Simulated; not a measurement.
C4H7N3 at 2 levels of theory: results, times and hardware

C4H7N3 (SMILES Cc1nccn1N) has 14 atoms, and is taken here as neutral and with spin multiplicity 3, which need not be its ground state. A run at the PBE0/def2-SVPD level (196 basis functions) needed 16 s, on 2 threads of an Arm Neoverse V2. Every run below took under a minute.

Neighbour distances include: N–N 1.38 Å, C–N 1.31 to 1.37 Å, C–C 1.37 to 1.49 Å, N–H 1.02 Å. Single point, run with an electronic-structure code. Settings: def2-SVPD (196 functions); unrestricted. PBE0 took 16 s on 2 threads of an Arm Neoverse V2. Result: energy −320.11892 hartree.

Another geometry was used too. Neighbour distances include: N–N 1.39 Å, C–N 1.31 to 1.37 Å, C–C 1.36 to 1.48 Å, N–H 1.02 Å. Single point, run with an electronic-structure code. Settings: def2-SVP (133 functions); unrestricted; no search from other starts. r²SCAN-D4 took 6.6 s on 2 threads of an Arm Neoverse V2. Result: energy −320.27845 hartree.

The PBE0/def2-SVPD run was launched with:
    dft run input.yaml --threads 2 --pin off --max-ram 5220MiB --events-out events.jsonl --progress --plain --runs-dir runs

Times are wall-clock times, each measured once on a host shared with other jobs, which makes it rough. The program was a development build of December 2026, and later builds may differ in speed. Unless noted, its times include a search for a lower state from other starts. The results hold for the settings shown, and need not be converged.
